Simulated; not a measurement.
# Timings for C2H6AuBrSi: r²SCAN and PBE0

C2H6AuBrSi (SMILES C[Si](C)(Br)[Au]) has 11 atoms, and is taken here as neutral and with spin multiplicity 3, which need not be its ground state. A run at the PBE0/def2-SVPD level (188 basis functions) took 20 s, on 2 threads of an Arm Neoverse V1. Every run below took under a minute.

Neighbour distances: Au–Si 2.32 Å, Si–Br 2.27 Å, Si–C 1.88 Å, C–H 1.10 Å. Single point, run with an electronic-structure code. Settings: def2-SVPD (188 functions); unrestricted; core potential. PBE0 took 20 s on 2 threads of an Arm Neoverse V1. Result: energy −3078.21695 hartree.

Another geometry was used too. Neighbour distances: Au–Si 2.33 Å, Si–Br 2.29 Å, Si–C 1.90 Å, C–H 1.09 Å. Single point, run with an electronic-structure code. Settings: def2-SVP (140 functions); unrestricted; no search from other starts; core potential. r²SCAN-D4 took 9.0 s on 2 threads of an Arm Neoverse V1. Result: energy −3078.70693 hartree.

The PBE0/def2-SVPD run was launched with `dft run input.yaml --threads 2 --pin off --max-ram 4350MiB --events-out events.jsonl --progress --plain --runs-dir runs`.

Times are wall-clock times, each measured once on a shared host, where other jobs can slow it. The times of the program are those of a development build of December 2026. Unless noted, its times include a search for a lower state from other starts. The results hold for the settings shown, and need not be converged.
